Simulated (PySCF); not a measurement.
# What PBE and B3LYP cost for C2H6SeSi2

C2H6SeSi2 (SMILES C#C[SiH2][Se][SiH3]) has 11 atoms, and is taken here as neutral and with spin multiplicity 1. An NMR calculation at the B3LYP/pcSseg-1 level (153 basis functions) took 27 s in PySCF, on 1 thread of an Arm Neoverse N1. Every run below took under a minute.

Neighbour distances include: Si–Se 2.28 to 2.29 Å, Si–C 1.83 Å, C–C 1.22 Å, Si–H 1.49 Å. NMR calculations, run with PySCF 2.14.0 (with in-house routines). Settings: pcSseg-1 (153 functions); density fitting. Each run used 1 thread of an Arm Neoverse N1.

| Method | Mean C shielding (ppm) | Mean H shielding (ppm) | HOMO–LUMO gap (eV) | Wall time |
| --- | --- | --- | --- | --- |
| KT2 | 96.8 | 26.58 | 4.31 | 33 s |
| PBE | 86.7 | 26.62 | 4.30 | 33 s |
| B3LYP | 85.3 | 27.00 | 5.87 | 27 s |
| BHandHLYP | 87.7 | 27.15 | 8.26 | 27 s |
| PBE0 | 88.5 | 26.79 | 6.29 | 28 s |

On like hardware and at like settings, PBE0 took about 0.85 times as long as PBE. A ratio under one can come from fewer iterations or a quieter host.

Times are wall-clock times, each measured once on a host shared with other jobs, which makes it rough. Results belong to these settings; their convergence is not shown here.
